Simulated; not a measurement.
# CH6LiSi2 at 6 levels of theory: results, times and hardware

CH6LiSi2 has 10 atoms, and is taken here with a charge of +1 and with spin multiplicity 1. A run at the CCSD(T)/def2-TZVPP level (218 basis functions) finished in 76 s, on 2 threads of an Arm Neoverse V1. Every run below took under five minutes.

Neighbour distances include: Si–Si 2.21 Å, Si–C 1.85 Å, Li–Si 2.54 Å, Si–H 1.48 to 1.73 Å. Single points, run with an electronic-structure code. Settings: def2-TZVPP (218 functions). Each run used 2 threads of an Arm Neoverse V1.

| Method | Energy (hartree) | Correlation energy (hartree) | HOMO–LUMO gap (eV) | Wall time | Notes |
| --- | --- | --- | --- | --- | --- |
| PBE-D4 | −627.62829 | – | – | 3.1 s |  |
| r²SCAN-D4 | −627.92314 | – | – | 7.0 s |  |
| B3LYP-D4 | −628.06957 | – | – | 4.3 s |  |
| PBE0-D4 | −627.69741 | – | 5.39 | 4.6 s |  |
| ωB97M-V | −627.92026 | – | – | 15 s |  |
| CCSD(T) | −627.00270 | −0.52258 | – | 76 s | 11 frozen orbitals |

On like hardware and at like settings, r²SCAN-D4 took about 2.3 times as long as PBE-D4, ωB97M-V about 4.8 times and CCSD(T) about 24 times.

The CCSD(T) run was launched with `dft run in.yaml --threads 2 --pin off --events-out ev --progress --plain --max-ram 4352MiB`.

Times are wall-clock times, each measured once on a shared host, where other jobs can slow it. The program was a development build of December 2026, and later builds may differ in speed. Unless noted, its times include a search for a lower state from other starts. Results belong to these settings; their convergence is not shown here.
